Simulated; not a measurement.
# Timings for C7H5FO: r²SCAN, CCSD(T) and more

C7H5FO (SMILES C#CC1=C(CF)C(=O)C1) has 14 atoms, and is taken here as neutral and with spin multiplicity 1. A run at the CCSD(T)/def2-SVP level (151 basis functions) needed 2.0 min, on 2 threads of an Arm Neoverse V2. Every run below took under five minutes.

Neighbour distances: C–F 1.38 Å, C–O 1.20 Å, C–C 1.22 to 1.56 Å, C–H 1.07 to 1.11 Å. Single points, computed with an electronic-structure code. Each run used 2 threads of an Arm Neoverse V2.

| Method | Basis | Energy (hartree) | Correlation energy (hartree) | HOMO–LUMO gap (eV) | Dipole (D) | Wall time | Notes |
| --- | --- | --- | --- | --- | --- | --- | --- |
| PBE0 | def2-SVPD (226 functions) | −443.89502 | – | 5.21 | 2.31 | 14 s | also forces |
| MP2 | def2-TZVPP (349 functions) | −443.89633 | −1.55815 | – | – | 26 s | 9 frozen orbitals |
| CCSD(T) | def2-SVP (151 functions) | −443.17648 | −1.35273 | – | – | 2.0 min | 9 frozen orbitals |

No ratio to PBE0/def2-SVPD is drawn for MP2/def2-TZVPP or CCSD(T)/def2-SVP, since the runs differ in settings.

Another geometry was used too. Neighbour distances: C–F 1.37 Å, C–O 1.20 Å, C–C 1.20 to 1.54 Å, C–H 1.05 to 1.10 Å. Single point, run with an electronic-structure code. Settings: def2-SVP (151 functions); no search from other starts. r²SCAN-D4 took 4.2 s on 2 threads of an Arm Neoverse V2. Result: energy −444.11948 hartree, HOMO–LUMO gap 3.15 eV.

The CCSD(T)/def2-SVP run was launched with `dft run input.yaml --threads 2 --pin off --max-ram 5220MiB --events-out events.jsonl --progress --plain --runs-dir runs`.

Each time is the wall time of a single run on a host shared with other jobs, which makes it rough. The program was a development build of December 2026, and later builds may differ in speed. Unless noted, its times include a search for a lower state from other starts. Results belong to these settings; their convergence is not shown here.
